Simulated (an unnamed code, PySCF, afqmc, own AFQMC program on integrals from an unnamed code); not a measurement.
What PBE and CCSD(T) cost for SiH3O

SiH3O has 5 atoms, and is taken here as neutral and with spin multiplicity 2. A run at the CCSD(T)/def2-QZVPP level (217 basis functions) needed 10 s in the unnamed code, on one NVIDIA H100 GPU and 1 thread of an AMD EPYC 7R13 (Zen 3).

Neighbour distances: Si–O 1.66 Å, Si–H 1.49 Å. The geometry need not be a minimum. Single points, computed with the unnamed code.

Method         Basis                       Energy (hartree)  Correlation energy (hartree)  Wall time  Hardware                                           Notes
BLYP           cc-pVDZ (47 functions)      −366.42991        –                             2.6 s      1 thread, Arm Neoverse V2                          unrestricted
PBE            cc-pVDZ (47 functions)      −366.21109        –                             2.6 s      1 thread, Arm Neoverse V2                          unrestricted
r²SCAN         cc-pVDZ (47 functions)      −366.38645        –                             7.5 s      1 thread, Arm Neoverse V2                          unrestricted
HF             cc-pVDZ (47 functions)      −365.51241        –                             0.75 s     1 thread, Arm Neoverse V2                          unrestricted
B3LYP          cc-pVDZ (47 functions)      −366.47440        –                             2.2 s      1 thread, Arm Neoverse V2                          unrestricted
PBE0           cc-pVDZ (47 functions)      −366.24474        –                             2.2 s      1 thread, Arm Neoverse V2                          unrestricted
ωB97M-V        cc-pVDZ (47 functions)      −366.39581        –                             9.5 s      1 thread, Arm Neoverse V2                          unrestricted
B2PLYP         cc-pVDZ (47 functions)      −366.25523        –                             3.1 s      1 thread, Arm Neoverse V2                          6 frozen orbitals; unrestricted
MP2            cc-pVDZ (47 functions)      −365.75583        −0.24342                      1.2 s      1 thread, Arm Neoverse V1                          6 frozen orbitals; unrestricted; also forces
RPA@PBE        cc-pVDZ (47 functions)      −365.94106        −0.46922                      4.8 s      1 thread, Arm Neoverse V2                          6 frozen orbitals; unrestricted
MRCISD+Q(3,3)  cc-pVDZ (47 functions)      −365.79570        –                             3.5 s      1 thread, Arm Neoverse V1                          frozen core; restricted open-shell
CCSD(T)        cc-pVDZ (47 functions)      −365.79731        −0.28490                      4.6 s      1 thread, Arm Neoverse V2                          6 frozen orbitals; unrestricted
CCSD(T)        def2-QZVPP (217 functions)  −365.96363        −0.38454                      10 s       1 × NVIDIA H100 + 1 thread, AMD EPYC 7R13 (Zen 3)  6 frozen orbitals; unrestricted
CCSDT(Q)       cc-pVDZ (47 functions)      −365.79869        −0.28628                      44 s       1 thread, Arm Neoverse V2                          6 frozen orbitals; unrestricted

No ratio to PBE/cc-pVDZ is drawn for the higher levels, because of different hardware or settings or searches for a lower state. CCSDT(Q)/cc-pVDZ lies 1.38 millihartree below CCSD(T)/cc-pVDZ.

The geometry is the same as above. Single points, computed with afqmc (an in-house AFQMC program). Settings: cc-pVDZ (47 functions); unrestricted; 13 correlated electrons; integrals made beforehand.

Method    Energy (hartree)  Hardware                                            Notes
AFQMC/HF  −365.79877        1 thread, Arm Neoverse V1                           phaseless, with the HF trial state; statistical error 1.96 millihartree
AFQMC/HF  −365.79717        1 × NVIDIA H100 + 2 threads, AMD EPYC 7R13 (Zen 3)  phaseless, with the HF trial state; statistical error 0.86 millihartree

Another geometry was used too. Neighbour distances: Si–O 1.53 Å, Si–H 1.49 to 1.50 Å. Single points, run with the unnamed code. Settings: STO-3G (17 functions); unrestricted. Each one ran with 1 thread of an Arm Neoverse V1.

Method   Energy (hartree)  Wall time  Notes
revPBE   −361.92830        4.2 s
full CI  −361.21060        1.9 s      6 frozen orbitals

No cost ratio is given, because of searches for a lower state.

The geometry is the same as just above. Single points, computed with PySCF 2.14.0. Settings: STO-3G (17 functions); unrestricted. Each run used 1 thread of an Arm Neoverse V1.

Method   Energy (hartree)  Correlation energy (hartree)  Dipole (D)  Notes
PBE      −361.75767        –                             0.64
r²SCAN   −361.96379        –                             0.60
PBE0     −361.81988        –                             0.56
B2PLYP   −361.76600        –                             –           6 frozen orbitals
MP2      −361.18448        −0.05358                      –           6 frozen orbitals
CISD     −361.20609        −0.07519                      –           6 frozen orbitals
CCSD(T)  −361.21012        −0.07922                      –           6 frozen orbitals
CCSDT    −361.21058        −0.07967                      –           6 frozen orbitals

CCSDT lies 0.46 millihartree below CCSD(T).

The CCSD(T)/def2-QZVPP run was launched with:
    dft run in.yaml --threads 1 --pin off --events-out ev --progress --plain --max-ram 24576MiB --backend cuda --devices 0, --max-vram 18GiB

Each time is the wall time of a single run on a host shared with other jobs, which makes it rough. Other jobs may have used the GPU too. The times of the unnamed code are those of a development build of December 2026. Unless noted, its times include a search for a lower state from other starts. The results hold for the settings shown, and need not be converged.
